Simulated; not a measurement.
# Timings for BN2H2: r²SCAN, CCSD(T) and more

BN2H2 (SMILES [N]=BN) has 5 atoms, and is taken here as neutral and with spin multiplicity 2. A run at the CCSD(T)/def2-TZVP level (105 basis functions) needed 13 s, on 2 threads of an Arm Neoverse V2. Every run below took under a minute.

Neighbour distances: B–N 1.27 to 1.38 Å, N–H 1.00 Å. Single points, computed with an electronic-structure code. Settings: unrestricted. Hardware for each run: 2 threads of an Arm Neoverse V2.

| Method | Basis | Energy (hartree) | Wall time | Notes |
| --- | --- | --- | --- | --- |
| r²SCAN-D4 | def2-SVP (52 functions) | −135.32391 | 0.92 s | no search from other starts |
| HF | STO-3G (17 functions) | −132.97073 | 0.15 s |  |

No cost ratio is given, since the runs differ in settings.

Another geometry was used too. Neighbour distances: B–N 1.31 to 1.37 Å, N–H 1.01 Å. Single point, run with an electronic-structure code. Settings: def2-TZVP (105 functions); unrestricted. CCSD(T) (3 frozen orbitals) took 13 s on 2 threads of an Arm Neoverse V2. Result: energy −135.27273 hartree, correlation energy −0.49449 hartree.

The CCSD(T)/def2-TZVP run was launched with `dft run input.yaml --threads 2 --pin off --max-ram 4350MiB --events-out events.jsonl --progress --plain --runs-dir runs`.

Times are wall-clock times, each measured once on a host shared with other jobs, which makes it rough. The program was a development build of December 2026, and later builds may differ in speed. Unless noted, its times include a search for a lower state from other starts. Results belong to these settings; their convergence is not shown here.
